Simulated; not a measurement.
# The cost of calculations on C3N

C3N (SMILES [C-]#C[N+]#[C-]) has 4 atoms, and is taken here with a charge of −1 and with spin multiplicity 1. A run at the CCSD(T)/def2-TZVPPD level (148 basis functions) needed 23 s, on 1 thread of an Intel Xeon at 2.5 GHz (Skylake/Cascade Lake). Every run below took under a minute.

Neighbour distances: C–N 1.19 to 1.31 Å, C–C 1.26 Å. Single points, run with an electronic-structure code. Each run used 1 thread of an Intel Xeon at 2.5 GHz (Skylake/Cascade Lake).

| Method | Basis | Energy (hartree) | Correlation energy (hartree) | HOMO–LUMO gap (eV) | Wall time | Notes |
| --- | --- | --- | --- | --- | --- | --- |
| PBE0 | def2-TZVPD (148 functions) | −168.81070 | – | 6.12 | 6.6 s | also forces |
| CCSD(T) | def2-TZVPPD (148 functions) | −168.66574 | −0.67864 | – | 23 s | 4 frozen orbitals |

No cost ratio is given, since the runs differ in settings.

Another geometry was used too. Neighbour distances: C–N 1.19 to 1.31 Å, C–C 1.24 Å. Single point, computed with an electronic-structure code. Settings: def2-SVPD (80 functions); no search from other starts. r²SCAN-D4 took 2.7 s on 1 thread of an Intel Xeon at 2.5 GHz (Skylake/Cascade Lake). Result: energy −168.73253 hartree.

The CCSD(T)/def2-TZVPPD run was launched with `dft run input.yaml --threads 1 --pin off --max-ram 2610MiB --events-out events.jsonl --progress --plain --runs-dir runs`.

Each time is the wall time of a single run on a host shared with other jobs, which makes it rough. The program was a development build of December 2026, and later builds may differ in speed. Unless noted, its times include a search for a lower state from other starts. The results hold for the settings shown, and need not be converged.
